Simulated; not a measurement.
# CH6FGaSi2 at 11 levels of theory: results, times and hardware

CH6FGaSi2 (SMILES F[CH2][Ga]1[SiH2][SiH2]1) has 11 atoms, and is taken here as neutral and with spin multiplicity 1. A run at the CCSD(T)/def2-TZVPP level (278 basis functions) finished in 5.5 min, on 4 threads of an Arm Neoverse V2. Every run below took under ten minutes.

Neighbour distances include: Ga–Si 2.39 to 2.41 Å, Ga–C 1.99 Å, Si–Si 2.32 Å, C–F 1.38 Å. Single points, computed with an electronic-structure code. Hardware for each run: 4 threads of an Arm Neoverse V2.

| Method | Basis | Energy (hartree) | Correlation energy (hartree) | HOMO–LUMO gap (eV) | Dipole (D) | Wall time | Notes |
| --- | --- | --- | --- | --- | --- | --- | --- |
| BLYP-D4 | def2-TZVPP (278 functions) | −2645.46412 | – | 2.32 | – | 2.9 s |  |
| revPBE-D4 | def2-TZVPP (278 functions) | −2645.13840 | – | 2.40 | – | 2.9 s |  |
| B97M-V | def2-TZVPP (278 functions) | −2644.86504 | – | 2.61 | – | 12 s |  |
| r²SCAN-D4 | def2-TZVPP (278 functions) | −2645.28777 | – | 2.68 | 1.35 | 6.5 s | also forces |
| HSE06-D4 | def2-TZVPP (278 functions) | −2644.76243 | – | 3.26 | – | 5.5 s |  |
| LC-ωPBE | def2-TZVPP (278 functions) | −2644.89323 | – | 8.42 | – | 3.9 s |  |
| PBE0-D4 | def2-TZVPP (278 functions) | −2644.78302 | – | 4.01 | – | 4.8 s |  |
| PBE-QIDH | def2-TZVPP (278 functions) | −2644.24069 | – | – | – | 9.0 s | 21 frozen orbitals |
| MP2 | def2-QZVPP (523 functions) | −2643.16850 | −1.18900 | – | – | 32 s | 21 frozen orbitals |
| RPA@PBE | def2-TZVPP (278 functions) | −2643.31130 | −1.48322 | – | – | 7.5 s | 21 frozen orbitals |
| CCSD(T) | def2-TZVPP (278 functions) | −2642.88753 | −0.97110 | – | – | 5.5 min | 21 frozen orbitals |

At the same numerical settings on the same kind of machine, PBE-QIDH/def2-TZVPP took about 3.2 times as long as BLYP-D4/def2-TZVPP, RPA@PBE/def2-TZVPP about 2.6 times and CCSD(T)/def2-TZVPP about 110 times. No ratio to BLYP-D4/def2-TZVPP is drawn for r²SCAN-D4/def2-TZVPP or MP2/def2-QZVPP, since the runs differ in settings.

The CCSD(T)/def2-TZVPP run was launched with `dft run in.yaml --threads 4 --pin off --events-out ev --progress --plain --max-ram 10444MiB`.

Each time is the wall time of a single run on a host shared with other jobs, which makes it rough. The program was a development build of December 2026, and later builds may differ in speed. Unless noted, its times include a search for a lower state from other starts. Results belong to these settings; their convergence is not shown here.
